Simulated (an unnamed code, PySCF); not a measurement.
# Timings for GeH2Cl: PBE, full CI and more

GeH2Cl (SMILES [Cl][GeH2-]) has 4 atoms, and is taken here with a charge of −1 and with spin multiplicity 3, which need not be its ground state. A run at the full CI/STO-3G level (29 basis functions) needed 1.0 s in the unnamed code, on 1 thread of an Arm Neoverse V1.

Neighbour distances: Ge–Cl 2.32 Å, Ge–H 1.76 Å. Single points, computed with the unnamed code. Settings: STO-3G (29 functions); unrestricted. Each run used 1 thread of an Arm Neoverse V1.

| Method | Energy (hartree) | Correlation energy (hartree) | Wall time | Notes |
| --- | --- | --- | --- | --- |
| PBE | −2508.56986 | – | 4.8 s |  |
| SVWN5 | −2504.23751 | – | 2.7 s |  |
| r²SCAN | −2509.21883 | – | 15 s |  |
| HF | −2507.18313 | – | 0.32 s |  |
| B3LYP | −2509.13438 | – | 6.0 s |  |
| HSE06 | −2508.78848 | – | 7.2 s |  |
| PBE0 | −2508.79975 | – | 6.3 s |  |
| B2PLYP | −2508.62550 | – | 5.7 s | 14 frozen orbitals |
| MP2 | −2507.21461 | −0.03147 | 0.32 s | 14 frozen orbitals |
| CCSD(T) | −2507.23524 | −0.05210 | 0.62 s | 14 frozen orbitals |
| CCSDT | −2507.23557 | −0.05244 | 1.4 s | 14 frozen orbitals |
| CCSDT(Q) | −2507.23556 | −0.05243 | 2.1 s | 14 frozen orbitals |
| full CI | −2507.23554 | – | 1.0 s | 14 frozen orbitals |

No ratio to PBE is drawn for the higher levels, because of different settings or searches for a lower state. CCSDT(Q) lies 0.32 millihartree below CCSD(T).

The geometry is the same as above. Single points, run with PySCF 2.14.0. Settings: STO-3G (29 functions); unrestricted. Each run used 1 thread of an Intel Xeon Platinum 8488C (Sapphire Rapids).

| Method | Energy (hartree) | Correlation energy (hartree) | Notes |
| --- | --- | --- | --- |
| PBE0 | −2508.79975 | – |  |
| B2PLYP | −2508.62550 | – | 14 frozen orbitals |
| MP2 | −2507.21461 | −0.03147 | 14 frozen orbitals |
| CISD | −2507.23350 | −0.05036 | 14 frozen orbitals |
| CCSD(T) | −2507.23524 | −0.05210 | 14 frozen orbitals |
| CCSDT | −2507.23557 | −0.05244 | 14 frozen orbitals |

The highest filled level lies above zero in at least one run, where the extra charge is then held only by the finite basis. CCSDT lies 0.33 millihartree below CCSD(T).

The full CI run was launched with `dft run input.yaml --threads 1 --pin off --max-ram 2610MiB --events-out events.jsonl --progress --plain --runs-dir runs`.

Each time is the wall time of a single run on a shared host, where other jobs can slow it. The times of the unnamed code are those of a development build of December 2026. Unless noted, its times include a search for a lower state from other starts. Results belong to these settings; their convergence is not shown here.
